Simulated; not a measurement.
# The cost of calculations on CH7NSeSi

CH7NSeSi (SMILES C[Se][SiH2]N) has 11 atoms, and is taken here as neutral and with spin multiplicity 1. A run at the CCSD(T)/def2-TZVPP level (250 basis functions) took 2.4 min, on 4 threads of an Arm Neoverse V2. Every run below took under five minutes.

Neighbour distances include: Si–Se 2.28 Å, C–Se 1.96 Å, Si–N 1.71 Å, Si–H 1.48 to 1.49 Å. Single points, computed with an electronic-structure code. Hardware for each run: 4 threads of an Arm Neoverse V2.

| Method | Basis | Energy (hartree) | Correlation energy (hartree) | HOMO–LUMO gap (eV) | Dipole (D) | Wall time | Notes |
| --- | --- | --- | --- | --- | --- | --- | --- |
| BLYP-D4 | def2-TZVPP (250 functions) | −2788.22107 | – | 4.52 | – | 1.9 s |  |
| revPBE-D4 | def2-TZVPP (250 functions) | −2787.95381 | – | 4.63 | – | 1.9 s |  |
| B97M-V | def2-TZVPP (250 functions) | −2787.69889 | – | 5.13 | – | 9.0 s |  |
| r²SCAN-D4 | def2-TZVPP (250 functions) | −2788.12809 | – | 5.17 | 2.50 | 4.2 s | also forces |
| HSE06-D4 | def2-TZVPP (250 functions) | −2787.69670 | – | 5.81 | – | 2.8 s |  |
| LC-ωPBE | def2-TZVPP (250 functions) | −2787.74592 | – | 11.37 | – | 2.3 s |  |
| PBE0-D4 | def2-TZVPP (250 functions) | −2787.70643 | – | 6.58 | – | 2.6 s |  |
| B2PLYP | def2-TZVPP (250 functions) | −2787.63606 | – | – | – | 4.7 s | 16 frozen orbitals |
| MP2 | def2-QZVPP (483 functions) | −2786.47391 | −1.13515 | – | – | 28 s | 16 frozen orbitals |
| RPA@PBE | def2-TZVPP (250 functions) | −2786.52858 | −1.30608 | – | – | 4.7 s | 16 frozen orbitals |
| CCSD(T) | def2-TZVPP (250 functions) | −2786.14424 | −0.86691 | – | – | 2.4 min | 16 frozen orbitals |

On like hardware and at like settings, B2PLYP/def2-TZVPP took about 2.5 times as long as BLYP-D4/def2-TZVPP, RPA@PBE/def2-TZVPP about 2.5 times and CCSD(T)/def2-TZVPP about 76 times. No ratio to BLYP-D4/def2-TZVPP is drawn for r²SCAN-D4/def2-TZVPP or MP2/def2-QZVPP, since the runs differ in settings.

The CCSD(T)/def2-TZVPP run was launched with `dft run in.yaml --threads 4 --pin off --events-out ev --progress --plain --max-ram 10444MiB`.

Times are wall-clock times, each measured once on a shared host, where other jobs can slow it. The times of the program are those of a development build of December 2026. Unless noted, its times include a search for a lower state from other starts. The results hold for the settings shown, and need not be converged.
